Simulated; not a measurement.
# Si95C96P at 2 levels of theory: results, times and hardware

The system is a supercell of composition Si95C96P with a charge of +1 per cell. A run at the HSE06 level (192 atoms, 1×1×1 shifted k mesh) finished in 80 s, on one NVIDIA GB200 GPU and 8 threads of an Arm Neoverse V2. Every run below took under five minutes.

Cell: 192 atoms, edges of 12.312, 15.994 and 10.076 Å, angles of 90°, 10.33 Å³ per atom. Single point with forces, populations and analysis of states, computed with an electronic-structure code. Settings: plane waves to 420 eV with PAW; a 1×1×1 shifted k mesh; no spin polarisation; symmetry off. HSE06 took 80 s on one NVIDIA GB200 GPU and 8 threads of an Arm Neoverse V2. Result: gap 3.53 eV, largest force 0.036 eV/Å.

Starting cell: 192 atoms, edges of 12.312, 15.994 and 10.076 Å, angles of 90°, 10.33 Å³ per atom. Its atoms' positions may differ from those above. Relaxation of the atoms, run with an electronic-structure code. Further output: populations. Settings: plane waves to 420 eV with PAW; a 1×1×1 shifted k mesh; no spin polarisation; symmetry off. PBEsol took 7.6 s on one NVIDIA GB200 GPU and 8 threads of an Arm Neoverse V2. Result: gap 2.48 eV.

The HSE06 run was launched with `dft run in.yaml --threads 8 --pin off --max-ram 118750MiB --runs-dir r --events-out ev --progress --plain --backend cuda --devices 0, --max-vram 170GiB`.

Each time is the wall time of a single run on a host shared with other jobs, which makes it rough. Other jobs may have used the GPU too. The times of the program are those of a development build of December 2026. Gaps lie between the cell's highest filled and lowest empty level on the k mesh. Results belong to these settings; their convergence is not shown here.
